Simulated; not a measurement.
# Timings for CH5FSiTe: HF and r²SCAN

CH5FSiTe (SMILES C=[SiH]F.[TeH2]) has 9 atoms, and is taken here as neutral and with spin multiplicity 1. A run at the r²SCAN-D4/def2-SVP level (97 basis functions) needed 3.9 s, on 2 threads of an Intel Xeon at 2.5 GHz (Skylake/Cascade Lake). Every run below took under ten seconds.

Neighbour distances include: Si–F 1.62 Å, Si–C 1.75 Å, Te–H 1.64 Å, Si–H 1.45 Å. No bond of normal length joins CH3FSi and H2Te, which come within 3.28 Å. Single points, run with an electronic-structure code. Hardware for each run: 2 threads of an Intel Xeon at 2.5 GHz (Skylake/Cascade Lake).
- r²SCAN-D4 (def2-SVP, 97 functions; no search from other starts; core potential): 3.9 s; energy −698.24417 hartree
- HF (STO-3G, 51 functions): 2.1 s; energy −6970.95168 hartree

No cost ratio is given, since the runs differ in settings.

The r²SCAN-D4/def2-SVP run was launched with `dft run input.yaml --threads 2 --pin off --max-ram 4350MiB --events-out events.jsonl --progress --plain --runs-dir runs`.

Each time is the wall time of a single run on a shared host, where other jobs can slow it. The program was a development build of December 2026, and later builds may differ in speed. Unless noted, its times include a search for a lower state from other starts. The results hold for the settings shown, and need not be converged.
